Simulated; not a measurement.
# Timings for BaS2: PBE, HSE06 and more

The system is a crystal of composition BaS2. A run at the HSE06 level (6 atoms, 4×4×2 k mesh) took 99 s, on one NVIDIA H100 GPU and 1 thread of an AMD EPYC 7R13 (Zen 3).

Cell: 6 atoms, space group C2/c, edges of 5.254, 5.254 and 9.071 Å, angles of 114.9°, 114.9° and 54.2°, 29.81 Å³ per atom. Single points with forces, stress and bands on a path, computed with an electronic-structure code. Settings: no spin polarisation.
- PBE (plane waves to 420 eV with PAW; 6×6×4 mesh): 19 s on 1 thread of an AMD EPYC 7R13 (Zen 3); gap 1.63 eV, pressure 0.4 GPa, largest force 0.189 eV/Å
- r²SCAN (plane waves to 500 eV with PAW; 6×6×4 mesh): 28 s on 1 thread of an AMD EPYC 7R13 (Zen 3); gap 1.95 eV, pressure 0.0 GPa, largest force 0.002 eV/Å
- HSE06 (plane waves to 420 eV with PAW; 4×4×2 mesh): 99 s on one NVIDIA H100 GPU and 1 thread of an AMD EPYC 7R13 (Zen 3); gap 2.73 eV, pressure −0.3 GPa, largest force 0.169 eV/Å
- PBE0 (plane waves to 420 eV with PAW; 4×4×2 mesh; also fields on a grid): 96 s on one NVIDIA H100 GPU and 1 thread of an AMD EPYC 7R13 (Zen 3); gap 3.46 eV, pressure −0.3 GPa, largest force 0.186 eV/Å

No ratio to PBE is drawn for r²SCAN, HSE06 or PBE0, since the runs differ in hardware or settings. A busy host probably lengthened the run of PBE0.

Starting cell: 6 atoms, space group C2/c, edges of 5.218, 5.218 and 8.993 Å, angles of 115.1°, 115.1° and 54°, 29.04 Å³ per atom. Relaxations of cell and atoms, computed with an electronic-structure code. Settings: a 2×2×2 k mesh; no spin polarisation. Each run used 2 threads of an Arm Neoverse V1.
- PBE (plane waves to 420 eV with PAW (an earlier set)): 6.8 s; relaxed volume 30.63 Å³/atom, gap 1.77 eV
- r²SCAN (plane waves to 500 eV with PAW (an earlier set)): 21 s; relaxed volume 30.32 Å³/atom, gap 2.11 eV

No ratio is drawn from the two times, since the runs differ in settings.

The r²SCAN (relaxation) run was launched with `dft run input.yaml --threads 2 --pin off --max-ram 5632MiB --backend cpu --events-out ev --progress --plain --runs-dir out`.

Each time is the wall time of a single run on a shared host, where other jobs can slow it. Other jobs may have used the GPU too. The times of the program are those of a development build of December 2026. Gaps are read on the k mesh, which can miss the band edges. The 2×2×2 mesh is coarse, and a denser one would cost more. The results hold for the settings shown, and need not be converged.
